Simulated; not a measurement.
What PBE and HSE06 cost for BeGa16N16

The system is a supercell of composition BeGa16N16 with a charge of +2 per cell. A run at the HSE06 level (33 atoms, 1×1×1 shifted k mesh) needed 43 s, on 8 threads of an Arm Neoverse V1, building on an earlier run. Every run below took under a minute.

Cell: 33 atoms, edges of 6.437, 6.437 and 10.487 Å, angles of 90°, 90° and 120°, 11.40 Å³ per atom. Single points with forces, computed with an electronic-structure code. Settings: a 1×1×1 shifted k mesh; no spin polarisation. Each one ran with 8 threads of an Arm Neoverse V1.

Method  Basis                         Gap (eV)  Largest force (eV/Å)  Wall time  Notes
PBE     PAW (an earlier set), 550 eV  3.88      0.030                 5.4 s
r²SCAN  PAW (an earlier set), 500 eV  4.37      0.160                 6.7 s
HSE06   PAW (an earlier set), 420 eV  5.29      0.214                 43 s       started from an earlier run; also populations and analysis of states

No ratio to PBE is drawn for r²SCAN or HSE06, since the runs differ in settings. At one k point in this cell, the results of HSE06 may be off.

The HSE06 run was launched with:
    dft run input.yaml --threads 8 --pin off --max-ram 19783MiB --backend cpu --events-out ev --progress --plain --runs-dir out

Each time is the wall time of a single run on a shared host, where other jobs can slow it. The times of the program are those of a development build of December 2026. Gaps lie between the cell's highest filled and lowest empty level on the k mesh. The 1×1×1 mesh is coarse, and a denser one would cost more. Results belong to these settings; their convergence is not shown here.
